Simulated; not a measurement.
# How long does G₀W₀@PBE take for LiInO2?

The system is a crystal of composition LiInO2. A run at the G₀W₀@PBE level (4 atoms, 4×4×4 k mesh) needed 12 min, on 2 threads of an Arm Neoverse N1.

Cell: 4 atoms, space group P-4m2, edges of 3.529, 3.529 and 3.903 Å, angles of 90°, 12.15 Å³ per atom. Single points, run with an electronic-structure code. Settings: no spin polarisation. Hardware for each run: 2 threads of an Arm Neoverse N1.

| Method | Basis | k mesh | Gap (eV) | Pressure (GPa) | Largest force (eV/Å) | Wall time | Notes |
| --- | --- | --- | --- | --- | --- | --- | --- |
| PBE | PAW, 420 eV | 8×8×6 | 1.45 | 4.4 | 0.233 | 8.7 s | also forces, stress and bands on a path |
| r²SCAN | PAW, 500 eV | 8×8×6 | 1.90 | 0.0 | 0.001 | 19 s | also forces, stress, bands on a path and fields on a grid |
| HSE06 | PAW, 420 eV | 6×6×4 | 2.84 | −0.7 | 0.172 | 2.0 min | also forces, stress and bands on a path |
| PBE0 | PAW, 420 eV | 6×6×4 | 3.53 | −0.8 | 0.174 | 2.0 min | also forces, stress and bands on a path |
| G₀W₀@PBE | PAW, 420 eV | 4×4×4 | 2.64 | – | – | 12 min | 360 empty bands; screening to 220 eV; contour deformation |

No ratio to PBE is drawn for the higher levels, since the runs differ in settings. The 2.64 eV of G₀W₀@PBE is a quasiparticle gap; its starting point has 1.44 eV.

The starting cell is the same as above. Relaxation of cell and atoms, computed with an electronic-structure code. Settings: plane waves to 420 eV with PAW; a 4×4×4 k mesh; no spin polarisation. HSE06 took 5.3 min on 2 threads of an Arm Neoverse N1. Result: relaxed volume 12.50 Å³/atom, gap 2.94 eV.

Starting cell: 4 atoms, space group P-4m2, edges of 3.462, 3.462 and 4.381 Å, angles of 90°, 13.13 Å³ per atom. Relaxations of cell and atoms, run with an electronic-structure code. Settings: a 6×6×6 k mesh; no spin polarisation. Each run used 2 threads of an Arm Neoverse N1.

| Method | Basis | Relaxed volume (Å³/atom) | Gap (eV) | Wall time |
| --- | --- | --- | --- | --- |
| PBEsol | PAW, 420 eV | 12.35 | 1.42 | 39 s |
| r²SCAN | PAW, 500 eV | 12.15 | 1.90 | 57 s |

No cost ratio is given, since the runs differ in settings.

The G₀W₀@PBE run was launched with `dft run input.yaml --threads 2 --pin off --max-ram 2211MiB --backend cpu --events-out ev --progress --plain --runs-dir out`.

Times are wall-clock times, each measured once on a shared host, where other jobs can slow it. The program was a development build of December 2026, and later builds may differ in speed. Gaps are read on the k mesh, which can miss the band edges. The results hold for the settings shown, and need not be converged.
